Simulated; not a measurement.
# The cost of calculations on CHOS

CHOS has 4 atoms, and is taken here as neutral and with spin multiplicity 2. A run at the CCSD(T)/def2-TZVPP level (118 basis functions) needed 25 s, on 2 threads of an Arm Neoverse V1.

Neighbour distances: S–O 1.46 Å, C–S 1.60 Å, S–H 1.36 Å. Single points, run with an electronic-structure code. Settings: def2-TZVPP (118 functions); unrestricted. Each one ran with 2 threads of an Arm Neoverse V1.

| Method | Energy (hartree) | Correlation energy (hartree) | Wall time | Notes |
| --- | --- | --- | --- | --- |
| PBE-D4 | −511.68739 | – | 1.9 s |  |
| r²SCAN-D4 | −511.89224 | – | 3.7 s |  |
| B3LYP-D4 | −511.98822 | – | 2.2 s |  |
| PBE0-D4 | −511.70382 | – | 2.0 s |  |
| ωB97M-V | −511.90506 | – | 6.5 s |  |
| CCSD(T) | −511.27853 | −0.59596 | 25 s | 7 frozen orbitals |

No ratio to PBE-D4 is drawn for the higher levels, because of different settings or searches for a lower state.

The CCSD(T) run was launched with `dft run in.yaml --threads 2 --pin off --events-out ev --progress --plain --max-ram 4352MiB`.

Times are wall-clock times, each measured once on a host shared with other jobs, which makes it rough. The times of the program are those of a development build of December 2026. Unless noted, its times include a search for a lower state from other starts. The results hold for the settings shown, and need not be converged.
